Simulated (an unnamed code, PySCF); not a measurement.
# How long does PBE0 take for CH5NO2S?

CH5NO2S (SMILES CN.O=S=O) has 10 atoms, and is taken here as neutral and with spin multiplicity 1. An NMR calculation at the PBE0/pcSseg-2 level (257 basis functions) took 41 s in PySCF, on 1 thread of an Intel Xeon Platinum 8375C (Ice Lake).

Neighbour distances: S–O 1.47 Å, C–N 1.45 Å, N–H 1.02 Å, C–H 1.10 Å. No bond of normal length joins SO2 and CH5N, which come within 2.34 Å. NMR calculation with field gradients, computed with PySCF 2.14.0 (with in-house routines). Settings: pcSseg-2 (257 functions); density fitting. PBE0 took 41 s on 1 thread of an Intel Xeon Platinum 8375C (Ice Lake). Result: mean C shielding 164.6 ppm, mean H shielding 29.35 ppm, HOMO–LUMO gap 5.95 eV.

Neighbour distances at the start: S–O 1.44 to 1.45 Å, C–N 1.46 Å, N–H 1.01 to 1.02 Å, C–H 1.09 Å. No bond of normal length joins CH5N and SO2, which come within 2.25 Å. Geometry optimisation, computed with the unnamed code. Settings: def2-SVP (99 functions), HF. Result: energy −642.08653 hartree, dipole 3.96 D.

Each time is the wall time of a single run on a host shared with other jobs, which makes it rough. The unnamed code was a development build of December 2026. Results belong to these settings; their convergence is not shown here.
